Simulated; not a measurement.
# What r²SCAN and CCSD(T) cost for CH5NNaS

CH5NNaS (SMILES C1[NH2+][Na-][SH+]1) has 9 atoms, and is taken here with a charge of +1 and with spin multiplicity 1. A run at the CCSD(T)/def2-TZVP level (161 basis functions) took 1.7 min, on 2 threads of an AMD EPYC (Zen 3). Every run below took under five minutes.

Neighbour distances include: Na–S 2.83 Å, C–S 1.84 Å, Na–N 2.41 Å, C–N 1.47 Å. Single points, run with an electronic-structure code. Each run used 2 threads of an AMD EPYC (Zen 3).
- PBE0 (def2-TZVPD, 200 functions; also forces): 20 s; energy −655.88385 hartree, HOMO–LUMO gap 6.91 eV
- CCSD(T) (def2-TZVP, 161 functions; 8 frozen orbitals): 1.7 min; energy −655.30433 hartree, correlation energy −0.78785 hartree

No ratio is drawn from the two times, since the runs differ in settings.

Another geometry was used too. Neighbour distances include: Na–S 2.86 Å, C–S 1.83 Å, Na–N 2.54 Å, C–N 1.45 Å. Single point, computed with an electronic-structure code. Settings: def2-SVP (86 functions); no search from other starts. r²SCAN-D4 took 4.5 s on 2 threads of an AMD EPYC (Zen 3). Result: energy −655.82180 hartree.

The CCSD(T)/def2-TZVP run was launched with `dft run input.yaml --threads 2 --pin off --max-ram 4350MiB --events-out events.jsonl --progress --plain --runs-dir runs`.

Times are wall-clock times, each measured once on a host shared with other jobs, which makes it rough. The times of the program are those of a development build of December 2026. Unless noted, its times include a search for a lower state from other starts. Results belong to these settings; their convergence is not shown here.
